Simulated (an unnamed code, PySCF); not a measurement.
# The cost of calculations on C3H4ClFO

C3H4ClFO (SMILES FC1(CCl)CO1) has 10 atoms, and is taken here as neutral and with spin multiplicity 1. An NMR calculation at the B3LYP/pcSseg-1 level (129 basis functions) took 19 s in PySCF, on 1 thread of an AMD EPYC.

Neighbour distances include: C–Cl 1.78 Å, C–F 1.36 Å, C–O 1.37 to 1.41 Å, C–C 1.46 to 1.51 Å. NMR calculations, computed with PySCF 2.14.0 (with in-house routines). Settings: density fitting. Each run used 1 thread of an AMD EPYC.
- BLYP (6-311+G(2d,p), 194 functions): 64 s; mean C shielding 110.7 ppm, mean H shielding 28.59 ppm, HOMO–LUMO gap 6.02 eV
- B3LYP (pcSseg-1, 129 functions; continuum solvent, methanol): 19 s; mean C shielding 113.1 ppm, mean H shielding 28.10 ppm, HOMO–LUMO gap 8.54 eV

No ratio is drawn from the two times, since the runs differ in settings.

Another geometry was used too. Neighbour distances include: C–Cl 1.77 Å, C–F 1.37 Å, C–O 1.36 to 1.42 Å, C–C 1.46 to 1.51 Å. Single point, run with the unnamed code. Settings: def2-SVP (108 functions); no search from other starts. r²SCAN-D4 result: energy −751.40540 hartree.

The r²SCAN-D4/def2-SVP run was launched with `dft run input.yaml --threads 2 --pin off --max-ram 4350MiB --events-out events.jsonl --progress --plain --runs-dir runs`.

Times are wall-clock times, each measured once on a shared host, where other jobs can slow it. The results hold for the settings shown, and need not be converged.
